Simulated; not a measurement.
# CH2AlGaN: results and run times by method

CH2AlGaN has 6 atoms, and is taken here as neutral and with spin multiplicity 2. A run at the r²SCAN-D4/def2-SVP level (88 basis functions) took 2.8 s, on 2 threads of an Intel Xeon Platinum 8259CL (Cascade Lake). Every run below took under a minute.

Neighbour distances include: Ga–Al 2.91 Å, Ga–N 2.28 Å, Al–N 1.91 Å, C–N 1.19 Å. Single points, run with an electronic-structure code. Settings: unrestricted. Each run used 2 threads of an Intel Xeon Platinum 8259CL (Cascade Lake).

| Method | Basis | Energy (hartree) | Wall time | Notes |
| --- | --- | --- | --- | --- |
| r²SCAN-D4 | def2-SVP (88 functions) | −2260.80467 | 2.8 s | no search from other starts |
| HF | STO-3G (39 functions) | −2232.17580 | 11 s |  |

No cost ratio is given, since the runs differ in settings. ⟨S²⟩ of the unrestricted determinant reaches 1.83, against 0.75 for a pure spin state.

The r²SCAN-D4/def2-SVP run was launched with `dft run input.yaml --threads 2 --pin off --max-ram 4350MiB --events-out events.jsonl --progress --plain --runs-dir runs`.

Each time is the wall time of a single run on a host shared with other jobs, which makes it rough. The program was a development build of December 2026, and later builds may differ in speed. Unless noted, its times include a search for a lower state from other starts. Results belong to these settings; their convergence is not shown here.
